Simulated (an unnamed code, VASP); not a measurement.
# Ba8Zr8HO23 at 2 levels of theory: results, times and hardware

The system is a supercell of composition Ba8Zr8HO23 with a charge of +1 per cell. A run at the HSE06 level (40 atoms, 1×1×1 shifted k mesh) finished in 7.5 s in the unnamed code, on one NVIDIA GB200 GPU and 8 threads of an Arm Neoverse V2.

Cell: 40 atoms, edges of 8.362 Å, angles of 90°, 14.62 Å³ per atom. Single point with forces, populations and analysis of states, run with the unnamed code. Settings: plane waves to 420 eV with PAW; a 1×1×1 shifted k mesh; no spin polarisation; symmetry off. HSE06 took 7.5 s on one NVIDIA GB200 GPU and 8 threads of an Arm Neoverse V2. Result: gap 5.51 eV, largest force 0.069 eV/Å.

The cell is the same as above. Single point with forces, stress and fields on a grid, computed with VASP 6.6.1. Settings: plane waves to 520 eV with PAW (Ba_sv, H, O, Zr_sv); a 1×1×1 shifted k mesh; no spin polarisation; symmetry off. PBEsol result: largest force 0.065 eV/Å.

The HSE06 run was launched with `dft run in.yaml --threads 8 --pin off --max-ram 118750MiB --runs-dir r --events-out ev --progress --plain --backend cuda --devices 0, --max-vram 170GiB`.

Each time is the wall time of a single run on a shared host, where other jobs can slow it. Other jobs may have used the GPU too. The times of the unnamed code are those of a development build of December 2026. Gaps lie between the cell's highest filled and lowest empty level on the k mesh. The 1×1×1 mesh is coarse, and a denser one would cost more. The results hold for the settings shown, and need not be converged.
